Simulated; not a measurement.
# What MP2 and CCSD(T) cost for C3H11AlGeO

C3H11AlGeO (SMILES CO[CH2][AlH][CH2][GeH3]) has 17 atoms, and is taken here as neutral and with spin multiplicity 1. A run at the CCSD(T)/def2-SVP level (161 basis functions) needed 72 s, on 2 threads of an Arm Neoverse V2. Every run below took under five minutes.

Neighbour distances include: Ge–C 1.98 Å, Al–C 1.95 to 1.98 Å, C–O 1.40 to 1.42 Å, Ge–H 1.54 to 1.55 Å. Single points, run with an electronic-structure code. Each run used 2 threads of an Arm Neoverse V2.
- MP2 (def2-TZVPP, 368 functions; 18 frozen orbitals): 17 s; energy −2513.31444 hartree, correlation energy −1.10878 hartree
- CCSD(T) (def2-SVP, 161 functions; 18 frozen orbitals): 72 s; energy −2512.64535 hartree, correlation energy −1.00919 hartree

No cost ratio is given, since the runs differ in settings.

The CCSD(T)/def2-SVP run was launched with `dft run input.yaml --threads 2 --pin off --max-ram 5220MiB --events-out events.jsonl --progress --plain --runs-dir runs`.

Times are wall-clock times, each measured once on a shared host, where other jobs can slow it. The times of the program are those of a development build of December 2026. Unless noted, its times include a search for a lower state from other starts. Results belong to these settings; their convergence is not shown here.
